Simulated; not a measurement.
# AlTe3 at 8 levels of theory: results, times and hardware

AlTe3 has 4 atoms, and is taken here as neutral and with spin multiplicity 4, which need not be its ground state. A run at the CCSD(T)/def2-SVP level (96 basis functions) needed 49 s, on 4 threads of an Arm Neoverse V1, building on an earlier run. Every run below took under five minutes.

Neighbour distances: Al–Te 2.49 to 2.54 Å. Single points, computed with an electronic-structure code. Settings: unrestricted; no search from other starts. Each one ran with 4 threads of an Arm Neoverse V1.

| Method | Basis | Energy (hartree) | Correlation energy (hartree) | Wall time | Notes |
| --- | --- | --- | --- | --- | --- |
| PBE-D4 | def2-TZVP (187 functions) | −1046.45396 | – | 7.5 s | core potential; started from an earlier run |
| r²SCAN-D4 | def2-TZVP (187 functions) | −1046.89022 | – | 28 s | core potential; started from an earlier run |
| HF | STO-3G (90 functions) | −19880.53988 | – | 7.5 s |  |
| PBE0-D4 | def2-TZVP (187 functions) | −1046.52145 | – | 21 s | core potential; started from an earlier run |
| r²SCAN0-D4 | def2-TZVP (187 functions) | −1046.79992 | – | 37 s | core potential; started from an earlier run |
| ωB97X-V | def2-TZVP (187 functions) | −1046.48170 | – | 86 s | core potential; started from an earlier run |
| MP2 | def2-TZVP (187 functions) | −1044.42014 | −1.37376 | 15 s | 17 frozen orbitals; core potential; started from an earlier run |
| CCSD(T) | def2-SVP (96 functions) | −1043.33426 | −0.40106 | 49 s | 17 frozen orbitals; core potential; started from an earlier run |

No ratio to PBE-D4/def2-TZVP is drawn for the higher levels, because of different settings or a start from an earlier run.

The CCSD(T)/def2-SVP run was launched with `dft run in.yaml --threads 4 --pin off --events-out ev --progress --plain --max-ram 4787MiB`.

Each time is the wall time of a single run on a shared host, where other jobs can slow it. The times of the program are those of a development build of December 2026. The results hold for the settings shown, and need not be converged.
